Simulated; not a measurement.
# What r²SCAN50 and CAM-B3LYP cost for C6H4F6O2Sn

C6H4F6O2Sn has 19 atoms, and is taken here with a charge of +1 and with spin multiplicity 2. A run at the CAM-B3LYP/def2-mTZVP level (324 basis functions) finished in 3.6 s, on one NVIDIA H100 GPU and 11 threads of an AMD EPYC 7R13 (Zen 3). Every run below took under a minute.

Neighbour distances: C–O 1.56 Å, C–C 1.74 Å. No bond of normal length joins its 15 pieces, which come within 1.35 Å. The geometry need not be a minimum. Single points, computed with an electronic-structure code. Settings: def2-mTZVP (324 functions); core potential. Hardware for each run: one NVIDIA H100 GPU and 11 threads of an AMD EPYC 7R13 (Zen 3).
- CAM-B3LYP (restricted open-shell): 3.6 s; energy −1193.72930 hartree
- r²SCAN50 (unrestricted; also forces): 21 s; energy −1193.24018 hartree

No cost ratio is given, since the runs differ in settings. ⟨S²⟩ of the unrestricted determinant reaches 1.80, against 0.75 for a pure spin state.

The CAM-B3LYP run was launched with `dft run in.yaml --threads 11 --pin off --events-out ev --progress --plain --max-ram 110592MiB --backend cuda --devices 0, --max-vram 75GiB`.

Times are wall-clock times, each measured once on a shared host, where other jobs can slow it. The times of the program are those of a development build of December 2026. Unless noted, its times include a search for a lower state from other starts. Results belong to these settings; their convergence is not shown here.
